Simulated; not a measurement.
How long does CCSD(T) take for C5H5F3O?

C5H5F3O (SMILES O=CCC=CC(F)(F)F) has 14 atoms, and is taken here as neutral and with spin multiplicity 1. A run at the CCSD(T)/def2-SVP level (151 basis functions) took 68 s, on 4 threads of an Arm Neoverse V1.

Neighbour distances: C–F 1.33 to 1.34 Å, C–O 1.20 Å, C–C 1.33 to 1.51 Å, C–H 1.09 to 1.12 Å. Single points, run with an electronic-structure code. Hardware for each run: 4 threads of an Arm Neoverse V1.

Method   Basis                       Energy (hartree)  Correlation energy (hartree)  Wall time  Notes
MP2      def2-TZVPP (349 functions)  −567.41683        −1.76204                      11 s       9 frozen orbitals
CCSD(T)  def2-SVP (151 functions)    −566.44602        −1.47099                      68 s       9 frozen orbitals

No cost ratio is given, since the runs differ in settings.

Another geometry was used too. Neighbour distances: C–F 1.34 to 1.35 Å, C–O 1.19 Å, C–C 1.32 to 1.51 Å, C–H 1.08 to 1.11 Å. Single point, computed with an electronic-structure code. Settings: def2-SVP (151 functions); no search from other starts. r²SCAN-D4 took 1.9 s on 4 threads of an Arm Neoverse V1. Result: energy −567.56492 hartree.

The CCSD(T)/def2-SVP run was launched with:
    dft run input.yaml --threads 4 --pin off --max-ram 7830MiB --events-out events.jsonl --progress --plain --runs-dir runs

Times are wall-clock times, each measured once on a shared host, where other jobs can slow it. The times of the program are those of a development build of December 2026. Unless noted, its times include a search for a lower state from other starts. Results belong to these settings; their convergence is not shown here.
